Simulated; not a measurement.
# Timings for Al3H4: PBE, PBE0 and more

Al3H4 has 7 atoms, and is taken here with a charge of −1 and with spin multiplicity 3, which need not be its ground state. A run at the PBE0-D4/def2-TZVPD level (165 basis functions) finished in 3.8 s, on 4 threads of an Arm Neoverse V2. Every run below took under ten seconds.

Neighbour distances: Al–Al 2.59 to 2.70 Å, Al–H 1.62 to 1.77 Å. Single points, run with an electronic-structure code. Settings: def2-TZVPD (165 functions); unrestricted; no search from other starts. Hardware for each run: 4 threads of an Arm Neoverse V2.

| Method | Energy (hartree) | Wall time | Notes |
| --- | --- | --- | --- |
| PBE-D4 | −729.29718 | 2.6 s | started from an earlier run |
| r²SCAN-D4 | −729.62423 | 6.0 s | started from an earlier run |
| PBE0-D4 | −729.36514 | 3.8 s |  |

No ratio to PBE-D4 is drawn for r²SCAN-D4 or PBE0-D4, because of different settings or a start from an earlier run. The highest filled level lies above zero in at least one run, where the extra charge is then held only by the finite basis.

The PBE0-D4 run was launched with `dft run in.yaml --threads 4 --pin off --events-out ev --progress --plain --max-ram 3916MiB`.

Times are wall-clock times, each measured once on a host shared with other jobs, which makes it rough. The program was a development build of December 2026, and later builds may differ in speed. Results belong to these settings; their convergence is not shown here.
